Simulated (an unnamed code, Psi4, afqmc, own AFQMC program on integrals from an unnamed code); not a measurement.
# The cost of calculations on NH3

NH3 has 4 atoms, and is taken here as neutral and with spin multiplicity 1. A run at the CCSDTQ/cc-pVTZ level (72 basis functions) needed 16 s in the unnamed code, on one NVIDIA H100 GPU and 5 threads of an AMD EPYC 7R13 (Zen 3).

Neighbour distances: N–H 1.02 Å. Single points, run with the unnamed code.

| Method | Basis | Energy (hartree) | Correlation energy (hartree) | HOMO–LUMO gap (eV) | Wall time | Hardware | Notes |
| --- | --- | --- | --- | --- | --- | --- | --- |
| PBE | cc-pVQZ (145 functions) | −56.51364 | – | 6.07 | 0.93 s | 1 × NVIDIA H100 + 5 threads, AMD EPYC 7R13 (Zen 3) |  |
| revPBE | cc-pVQZ (145 functions) | −56.57046 | – | – | 1.1 s | 1 × NVIDIA H100 + 5 threads, AMD EPYC 7R13 (Zen 3) |  |
| r²SCAN | cc-pVQZ (145 functions) | −56.55112 | – | – | 0.96 s | 1 × NVIDIA H100 + 5 threads, AMD EPYC 7R13 (Zen 3) |  |
| HF | 6-31G (15 functions) | −56.16049 | – | – | 2.0 s | 1 thread, AMD EPYC 7R13 (Zen 3) | unrestricted |
| B3LYP | cc-pVQZ (145 functions) | −56.59137 | – | – | 0.93 s | 1 × NVIDIA H100 + 5 threads, AMD EPYC 7R13 (Zen 3) |  |
| PBE0 | cc-pVQZ (145 functions) | −56.51824 | – | 8.46 | 0.96 s | 1 × NVIDIA H100 + 5 threads, AMD EPYC 7R13 (Zen 3) |  |
| ωB97M-V | cc-pVQZ (145 functions) | −56.55384 | – | 12.17 | 1.1 s | 1 × NVIDIA H100 + 5 threads, AMD EPYC 7R13 (Zen 3) |  |
| B2PLYP | cc-pVQZ (145 functions) | −56.54377 | – | – | 1.1 s | 1 × NVIDIA H100 + 5 threads, AMD EPYC 7R13 (Zen 3) | 1 frozen orbital |
| RPA@PBE | cc-pVQZ (145 functions) | −56.63073 | −0.41652 | – | 1.4 s | 1 × NVIDIA H100 + 5 threads, AMD EPYC 7R13 (Zen 3) | 1 frozen orbital |
| CCSD(T) | cc-pVQZ (145 functions) | −56.49300 | −0.27031 | – | 1.9 s | 1 × NVIDIA H100 + 5 threads, AMD EPYC 7R13 (Zen 3) | 1 frozen orbital |
| BCCD(T) | cc-pVQZ (145 functions) | −56.49304 | −0.27035 | – | 1.3 s | 1 × NVIDIA H100 + 5 threads, AMD EPYC 7R13 (Zen 3) | 1 frozen orbital |
| CCSDT(Q) | cc-pVQZ (145 functions) | −56.49351 | −0.27081 | – | 4.2 s | 1 × NVIDIA H100 + 5 threads, AMD EPYC 7R13 (Zen 3) | 1 frozen orbital |
| CCSDTQ | cc-pVTZ (72 functions) | −56.47365 | −0.25615 | – | 16 s | 1 × NVIDIA H100 + 5 threads, AMD EPYC 7R13 (Zen 3) | 1 frozen orbital |
| full CI | cc-pVDZ (29 functions) | −56.40287 | – | – | 6.5 s | 1 × NVIDIA H100 + 5 threads, AMD EPYC 7R13 (Zen 3) | 1 frozen orbital |

No ratio to PBE/cc-pVQZ is drawn for the higher levels, because of different settings or a GPU on a shared host. CCSDT(Q)/cc-pVQZ lies 0.51 millihartree below CCSD(T)/cc-pVQZ.

Neighbour distances at the start: N–H 1.01 Å. Geometry optimisations, computed with the unnamed code.

| Method | Basis | Energy (hartree) | Correlation energy (hartree) | Dipole (D) | Wall time | Hardware | Notes |
| --- | --- | --- | --- | --- | --- | --- | --- |
| PBE-D4 | def2-TZVPP (73 functions) | −56.51121 | – | 1.61 | 1.6 s | 2 threads, Arm Neoverse V1 |  |
| r²SCAN-D4 | def2-TZVPP (73 functions) | −56.54869 | – | 1.63 | 3.3 s | 2 threads, Arm Neoverse V1 |  |
| B3LYP-D4 | def2-TZVPP (73 functions) | −56.58929 | – | 1.60 | 2.0 s | 2 threads, Arm Neoverse V1 |  |
| B2PLYP | def2-TZVPP (73 functions) | −56.53656 | – | – | 4.5 s | 2 threads, Arm Neoverse V1 | 1 frozen orbital |
| MP2 | def2-TZVPP (73 functions) | −56.45584 | −0.23472 | – | 3.7 s | 1 thread, Arm Neoverse V1 | 1 frozen orbital |
| CCSD(T) | cc-pV(T+d)Z | −56.47320 | −0.25558 | – | 8.7 s | 2 threads, Arm Neoverse V2 | 1 frozen orbital |

No ratio to PBE-D4/def2-TZVPP is drawn for the higher levels, because of different hardware or settings or possibly different numbers of steps.

Neighbour distances: N–H 1.02 Å. Single point, run with afqmc (an in-house AFQMC program). Settings: def2-SVP (29 functions); 8 correlated electrons; integrals made beforehand. AFQMC/HF (phaseless, with the HF trial state; statistical error 0.50 millihartree) result: energy −56.35653 hartree.

Neighbour distances: N–H 1.01 Å. Single points, computed with Psi4 1.11. Settings: def2-TZVPPD (88 functions). Hardware for each run: 1 thread of an Intel Xeon at 2.5 GHz (Skylake/Cascade Lake).

| Method | Energy (hartree) | Correlation energy (hartree) | HOMO–LUMO gap (eV) | Dipole (D) | Notes |
| --- | --- | --- | --- | --- | --- |
| PBE | −56.51260 | – | 5.80 | 1.46 |  |
| r²SCAN | −56.54984 | – | 7.00 | 1.50 | also forces |
| HF | −56.22195 | – | 13.80 | 1.60 | also forces |
| B3LYP | −56.59029 | – | 7.45 | 1.50 | also forces |
| DSD-PBEP86 | −56.48946 | – | – | – | 1 frozen orbital; density fitting for correlation |
| MP2 | −56.45844 | −0.23649 | – | – | 1 frozen orbital |
| MP3 | −56.46934 | −0.24740 | – | – | 1 frozen orbital |
| CCSD(T) | −56.47859 | −0.25664 | – | – | 1 frozen orbital |

MP2 gives 92 % of the correlation energy of CCSD(T).

The CCSDTQ/cc-pVTZ run was launched with `dft run in.yaml --threads 5 --pin off --events-out ev --progress --plain --max-ram 90624MiB --backend cuda --devices 0, --max-vram 75GiB`.

Times are wall-clock times, each measured once on a shared host, where other jobs can slow it. Other jobs may have used the GPU too. The times of the unnamed code are those of a development build of December 2026. Unless noted, its times include a search for a lower state from other starts. The results hold for the settings shown, and need not be converged.
